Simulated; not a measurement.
# CH6OSn at 3 levels of theory: results, times and hardware

CH6OSn has 9 atoms, and is taken here as neutral and with spin multiplicity 3, which need not be its ground state. A run at the PBE0-D4/def2-TZVP level (148 basis functions) took 15 s, on 4 threads of an Intel Xeon at 2.5 GHz. Every run below took under a minute.

Neighbour distances: Sn–O 1.97 Å, C–O 1.41 Å, Sn–H 1.70 to 1.71 Å, C–H 1.09 to 1.10 Å. Single points, computed with an electronic-structure code. Settings: def2-TZVP (148 functions); unrestricted; no search from other starts; core potential. Each one ran with 4 threads of an Intel Xeon at 2.5 GHz.

| Method | Energy (hartree) | Wall time | Notes |
| --- | --- | --- | --- |
| PBE-D4 | −330.92812 | 6.6 s | started from an earlier run |
| r²SCAN-D4 | −331.08254 | 14 s | started from an earlier run |
| PBE0-D4 | −330.93665 | 15 s |  |

No ratio to PBE-D4 is drawn for r²SCAN-D4 or PBE0-D4, because of different settings or a start from an earlier run.

The PBE0-D4 run was launched with `dft run in.yaml --threads 4 --pin off --events-out ev --progress --plain --max-ram 3916MiB`.

Times are wall-clock times, each measured once on a host shared with other jobs, which makes it rough. The program was a development build of December 2026, and later builds may differ in speed. Results belong to these settings; their convergence is not shown here.
